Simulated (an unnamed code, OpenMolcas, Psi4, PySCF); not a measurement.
C2H4B: results and run times by method

C2H4B has 7 atoms, and is taken here with a charge of −1 and with spin multiplicity 1. A run at the CCSD(T)/def2-TZVPPD level (179 basis functions) needed 39 s in the unnamed code, on 2 threads of an Arm Neoverse N1.

Neighbour distances: C–C 1.22 Å, B–C 1.57 Å, C–H 1.06 Å, B–H 1.23 Å. Single points, computed with the unnamed code. Settings: def2-TZVPPD (179 functions). Hardware for each run: 2 threads of an Arm Neoverse N1.

Method     Energy (hartree)  Correlation energy (hartree)  HOMO–LUMO gap (eV)  Wall time  Notes
PBE-D4     −103.32298        –                             –                   2.8 s
r²SCAN-D4  −103.40347        –                             –                   5.5 s
B3LYP-D4   −103.49501        –                             –                   3.4 s
PBE0-D4    −103.33515        –                             5.70                3.4 s
ωB97M-V    −103.41699        –                             –                   12 s
CCSD(T)    −103.22733        −0.50035                      –                   39 s       3 frozen orbitals

With matching settings and hardware, r²SCAN-D4 took about 2.0 times as long as PBE-D4, ωB97M-V about 4.1 times and CCSD(T) about 14 times.

Another geometry was used too. Neighbour distances: C–C 1.21 Å, B–C 1.57 Å, C–H 1.06 Å, B–H 1.23 Å. Single points, run with Psi4 1.11. Hardware for each run: 1 thread of an Intel Xeon 6975P-C (Granite Rapids).

Method      Basis                      Energy (hartree)  Correlation energy (hartree)  HOMO–LUMO gap (eV)  Notes
M06-2X      pcseg-1 (62 functions)     −103.36395        –                             9.84
DSD-PBEP86  def2-TZVP (117 functions)  −103.25435        –                             –                   3 frozen orbitals; density fitting for correlation
MP3         def2-TZVP (117 functions)  −103.18728        −0.46114                      –                   3 frozen orbitals
CCSD        3-21G (35 functions)       −102.37952        −0.27186                      –                   3 frozen orbitals

No ratio to M06-2X/pcseg-1 is drawn for DSD-PBEP86/def2-TZVP, MP3/def2-TZVP or CCSD/3-21G, since the runs differ in settings.

The geometry is the same as just above. Single points, computed with OpenMolcas 26.06. Hardware for each run: 1 thread of an Arm Neoverse V1.

Method  Basis                     Energy (hartree)  Correlation energy (hartree)  HOMO–LUMO gap (eV)  Notes
BP86    pcseg-2 (146 functions)   −103.47336        –                             5.22                also forces
HF      def2-SVP (62 functions)   −102.60735        –                             14.23               also forces
PBE0    def2-SVP (62 functions)   −103.20985        –                             8.63                also forces
CISD    ANO-S-VDZ (35 functions)  −102.88127        −0.22855                      –                   3 frozen orbitals
CCSD    3-21G (35 functions)      −102.37952        −0.27186                      –                   3 frozen orbitals

Another geometry was used too. Neighbour distances: C–C 1.20 Å, B–C 1.57 Å, C–H 1.06 Å, B–H 1.23 Å. NMR calculations, computed with PySCF 2.14.0 (with in-house routines). Settings: density fitting. Each run used 1 thread of an Arm Neoverse V2.

Method   Basis                        Mean C shielding (ppm)  Mean H shielding (ppm)  HOMO–LUMO gap (eV)  Notes
HCTH407  aug-cc-pVDZ (105 functions)  111.5                   30.79                   5.33                continuum solvent, water
PBE0     pcJ-1 (121 functions)        89.2                    30.89                   8.67                continuum solvent, chloroform; also field gradients

The CCSD(T)/def2-TZVPPD run was launched with:
    dft run in.yaml --threads 2 --pin off --events-out ev --progress --plain --max-ram 4352MiB

Times are wall-clock times, each measured once on a shared host, where other jobs can slow it. The times of the unnamed code are those of a development build of December 2026. Unless noted, its times include a search for a lower state from other starts. Results belong to these settings; their convergence is not shown here.
